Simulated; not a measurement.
# Al3Sb4 at 6 levels of theory: results, times and hardware

Al3Sb4 has 7 atoms, and is taken here with a charge of −1 and with spin multiplicity 1. A run at the RPA@PBE/def2-SVPD level (200 basis functions) finished in 16 s, on 4 threads of an Arm Neoverse V1, building on an earlier run.

Neighbour distances: Sb–Sb 2.95 Å, Al–Sb 2.51 to 3.02 Å, Al–Al 2.81 to 2.87 Å. Single points, computed with an electronic-structure code. Settings: no search from other starts; core potential; started from an earlier run. Hardware for each run: 4 threads of an Arm Neoverse V1.

| Method | Basis | Energy (hartree) | Correlation energy (hartree) | HOMO–LUMO gap (eV) | Wall time | Notes |
| --- | --- | --- | --- | --- | --- | --- |
| PBE-D4 | def2-TZVPD (353 functions) | −1688.23119 | – | 0.72 | 14 s | also forces |
| revPBE-D4 | def2-TZVPD (353 functions) | −1688.67923 | – | 0.73 | 12 s |  |
| r²SCAN-D4 | def2-TZVPD (353 functions) | −1688.92351 | – | 0.83 | 24 s |  |
| PBE0-D4 | def2-TZVPD (353 functions) | −1688.32771 | – | 1.89 | 28 s |  |
| MP2 | def2-SVPD (200 functions) | −1683.43781 | −0.68599 | – | 9.5 s | 31 frozen orbitals |
| RPA@PBE | def2-SVPD (200 functions) | −1683.75302 | −1.07995 | – | 16 s | 31 frozen orbitals |

No ratio to PBE-D4/def2-TZVPD is drawn for the higher levels, since the runs differ in settings.

The RPA@PBE/def2-SVPD run was launched with `dft run in.yaml --threads 4 --pin off --events-out ev --progress --plain --max-ram 4787MiB`.

Times are wall-clock times, each measured once on a host shared with other jobs, which makes it rough. The program was a development build of December 2026, and later builds may differ in speed. The results hold for the settings shown, and need not be converged.
